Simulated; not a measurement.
# The cost of calculations on Ga2BSiH2F

Ga2BSiH2F has 7 atoms, and is taken here as neutral and with spin multiplicity 1. A run at the CCSD(T)/def2-SVP level (120 basis functions) took 17 s, on 2 threads of an Intel Xeon Platinum 8259CL (Cascade Lake). Every run below took under a minute.

Neighbour distances include: Ga–B 1.91 to 2.14 Å, Si–F 1.65 Å, B–Si 1.83 Å, Ga–H 1.56 Å. Single points, computed with an electronic-structure code. Each run used 2 threads of an Intel Xeon Platinum 8259CL (Cascade Lake).
- PBE0 (def2-TZVPD, 246 functions; also forces): 15 s; energy −4264.39829 hartree, HOMO–LUMO gap 3.62 eV, dipole 1.76 D
- MP2 (def2-TZVPP, 228 functions; 25 frozen orbitals): 13 s; energy −4261.65558 hartree, correlation energy −0.89863 hartree
- CCSD(T) (def2-SVP, 120 functions; 25 frozen orbitals): 17 s; energy −4260.80913 hartree, correlation energy −0.80974 hartree

No ratio to PBE0/def2-TZVPD is drawn for MP2/def2-TZVPP or CCSD(T)/def2-SVP, since the runs differ in settings.

The CCSD(T)/def2-SVP run was launched with `dft run input.yaml --threads 2 --pin off --max-ram 4350MiB --events-out events.jsonl --progress --plain --runs-dir runs`.

Times are wall-clock times, each measured once on a host shared with other jobs, which makes it rough. The program was a development build of December 2026, and later builds may differ in speed. Unless noted, its times include a search for a lower state from other starts. Results belong to these settings; their convergence is not shown here.
